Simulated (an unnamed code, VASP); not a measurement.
# In5Al5Sb5As5: results and run times by method

The system is an interface cell of composition In5Al5Sb5As5. A run at the HSE06 level (20 atoms, 4×3×1 k mesh) needed 24 s in the unnamed code, on one NVIDIA GB300 GPU and 8 threads of an Arm Neoverse V2.

Cell: 20 atoms, edges of 4.304, 6.087 and 21.704 Å, angles of 90°. Single points with forces, populations and analysis of states, computed with the unnamed code. Settings: a 4×3×1 k mesh; no spin polarisation. Hardware for each run: one NVIDIA GB300 GPU and 8 threads of an Arm Neoverse V2.

| Method | Basis | Gap (eV) | Largest force (eV/Å) | Wall time |
| --- | --- | --- | --- | --- |
| r²SCAN | PAW, 500 eV | 0.70 | 0.076 | 3.1 s |
| HSE06 | PAW, 420 eV | 0.99 | 0.046 | 24 s |

No ratio is drawn from the two times, since the runs differ in settings.

Another structure of this composition: 20 atoms, edges of 4.304, 6.087 and 21.738 Å, angles of 90°. Single point with forces and stress, run with VASP 6.6.1. Settings: plane waves to 400 eV with PAW (Al, As, In_d, Sb); a 6×4×1 k mesh; no spin polarisation. PBEsol result: gap 0.40 eV, largest force 1.248 eV/Å.

The forces show that the atoms are well away from equilibrium.

The HSE06 run was launched with `dft run in.yaml --threads 8 --pin off --max-ram 118750MiB --runs-dir r --events-out ev --progress --plain --backend cuda --devices 0,`.

Times are wall-clock times, each measured once on a host shared with other jobs, which makes it rough. Other jobs may have used the GPU too. The unnamed code was a development build of December 2026, and later builds may differ in speed. Gaps lie between the cell's highest filled and lowest empty level on the k mesh. Results belong to these settings; their convergence is not shown here.
